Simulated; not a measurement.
# How long does r²SCAN take for Si2NHOF?

Si2NHOF (SMILES N=[Si][Si](=O)F) has 6 atoms, and is taken here as neutral and with spin multiplicity 2. A run at the r²SCAN-D4/def2-SVP level (83 basis functions) took 8.7 s, on 1 thread of an Intel Xeon at 2.5 GHz (Skylake/Cascade Lake). Every run below took under a minute.

Neighbour distances include: Si–Si 2.26 Å, Si–F 1.62 Å, Si–O 1.51 Å, Si–N 1.61 Å. Single points, computed with an electronic-structure code. Settings: unrestricted. Hardware for each run: 1 thread of an Intel Xeon at 2.5 GHz (Skylake/Cascade Lake).

| Method | Basis | Energy (hartree) | Wall time | Notes |
| --- | --- | --- | --- | --- |
| r²SCAN-D4 | def2-SVP (83 functions) | −808.87394 | 8.7 s | no search from other starts |
| HF | STO-3G (34 functions) | −797.28245 | 16 s |  |

No ratio is drawn from the two times, since the runs differ in settings. ⟨S²⟩ of the unrestricted determinant reaches 1.82, against 0.75 for a pure spin state.

The r²SCAN-D4/def2-SVP run was launched with `dft run input.yaml --threads 1 --pin off --max-ram 2610MiB --events-out events.jsonl --progress --plain --runs-dir runs`.

Each time is the wall time of a single run on a host shared with other jobs, which makes it rough. The program was a development build of December 2026, and later builds may differ in speed. Unless noted, its times include a search for a lower state from other starts. Results belong to these settings; their convergence is not shown here.
